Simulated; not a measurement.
# BSiH5O3: results and run times by method

BSiH5O3 (SMILES OB(O)O[SiH3]) has 10 atoms, and is taken here as neutral and with spin multiplicity 3, which need not be its ground state. A run at the PBE0/def2-TZVPD level (245 basis functions) finished in 39 s, on 2 threads of an Arm Neoverse V1. Every run below took under a minute.

Neighbour distances: Si–O 1.68 Å, B–O 1.36 to 1.37 Å, Si–H 1.49 Å, O–H 0.96 Å. Single point, computed with an electronic-structure code. Settings: def2-TZVPD (245 functions); unrestricted. PBE0 took 39 s on 2 threads of an Arm Neoverse V1. Result: energy −542.68103 hartree.

Another geometry was used too. Neighbour distances: Si–O 1.65 Å, B–O 1.36 to 1.37 Å, Si–H 1.48 Å, O–H 0.96 Å. Single point with forces, run with an electronic-structure code. Settings: cc-pVTZ (224 functions); unrestricted. wPBEh took 25 s on 4 threads of an Arm Neoverse V1. Result: energy −542.70058 hartree, dipole 2.28 D.

The PBE0/def2-TZVPD run was launched with `dft run input.yaml --threads 2 --pin off --max-ram 5220MiB --events-out events.jsonl --progress --plain --runs-dir runs`.

Each time is the wall time of a single run on a shared host, where other jobs can slow it. The program was a development build of December 2026, and later builds may differ in speed. Unless noted, its times include a search for a lower state from other starts. The results hold for the settings shown, and need not be converged.
